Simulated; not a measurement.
# Timings for SiSbH2: HF and r²SCAN

SiSbH2 (SMILES [Si]=[SbH2]) has 4 atoms, and is taken here as neutral and with spin multiplicity 2. A run at the r²SCAN-D4/def2-SVP level (54 basis functions) finished in 10 s, on 1 thread of an Intel Xeon at 2.5 GHz (Skylake/Cascade Lake). Every run below took under a minute.

Neighbour distances: Si–Sb 2.59 Å, Sb–H 1.72 Å. Single points, computed with an electronic-structure code. Settings: unrestricted. Each one ran with 1 thread of an Intel Xeon at 2.5 GHz (Skylake/Cascade Lake).
- r²SCAN-D4 (def2-SVP, 54 functions; no search from other starts; core potential): 10 s; energy −530.81755 hartree
- HF (STO-3G, 38 functions): 13 s; energy −6538.03546 hartree

No cost ratio is given, since the runs differ in settings. A busy host probably lengthened the runs of r²SCAN-D4/def2-SVP and HF/STO-3G.

The r²SCAN-D4/def2-SVP run was launched with `dft run input.yaml --threads 1 --pin off --max-ram 2610MiB --events-out events.jsonl --progress --plain --runs-dir runs`.

Each time is the wall time of a single run on a shared host, where other jobs can slow it. The times of the program are those of a development build of December 2026. Unless noted, its times include a search for a lower state from other starts. Results belong to these settings; their convergence is not shown here.
